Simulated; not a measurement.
# How long does CCSD(T) take for C2H7BSe?

C2H7BSe has 11 atoms, and is taken here as neutral and with spin multiplicity 1. A run at the CCSD(T)/def2-TZVPP level (239 basis functions) needed 2.5 min, on 4 threads of an Arm Neoverse V2. Every run below took under five minutes.

Neighbour distances include: C–Se 1.94 to 1.99 Å, B–Se 2.19 Å, B–C 1.55 Å, C–H 1.09 Å. Single points, computed with an electronic-structure code. Hardware for each run: 4 threads of an Arm Neoverse V2.

| Method | Basis | Energy (hartree) | Correlation energy (hartree) | HOMO–LUMO gap (eV) | Dipole (D) | Wall time | Notes |
| --- | --- | --- | --- | --- | --- | --- | --- |
| PBE-D4 | def2-TZVPP (239 functions) | −2506.34058 | – | 5.13 | 2.73 | 2.3 s | also forces |
| r²SCAN-D4 | def2-TZVPP (239 functions) | −2506.77532 | – | 5.64 | 2.71 | 4.6 s | also forces |
| B3LYP-D4 | def2-TZVPP (239 functions) | −2506.91381 | – | 6.66 | 2.62 | 4.1 s | also forces |
| PBE0-D4 | def2-TZVPP (239 functions) | −2506.43984 | – | 7.15 | – | 2.7 s |  |
| ωB97X-V | def2-TZVPP (239 functions) | −2506.60409 | – | 11.44 | – | 7.5 s |  |
| B2PLYP | def2-TZVPP (239 functions) | −2506.36689 | – | – | – | 5.5 s | 12 frozen orbitals |
| MP2 | def2-QZVPP (470 functions) | −2505.48666 | −1.07885 | – | – | 22 s | 12 frozen orbitals |
| CCSD(T) | def2-TZVPP (239 functions) | −2505.17299 | −0.81762 | – | – | 2.5 min | 12 frozen orbitals |

With matching settings and hardware, r²SCAN-D4/def2-TZVPP took about 2.0 times as long as PBE-D4/def2-TZVPP, and B3LYP-D4/def2-TZVPP about 1.8 times. No ratio to PBE-D4/def2-TZVPP is drawn for the other higher levels, since the runs differ in settings.

The CCSD(T)/def2-TZVPP run was launched with `dft run in.yaml --threads 4 --pin off --events-out ev --progress --plain --max-ram 10444MiB`.

Times are wall-clock times, each measured once on a shared host, where other jobs can slow it. The program was a development build of December 2026, and later builds may differ in speed. Unless noted, its times include a search for a lower state from other starts. Results belong to these settings; their convergence is not shown here.
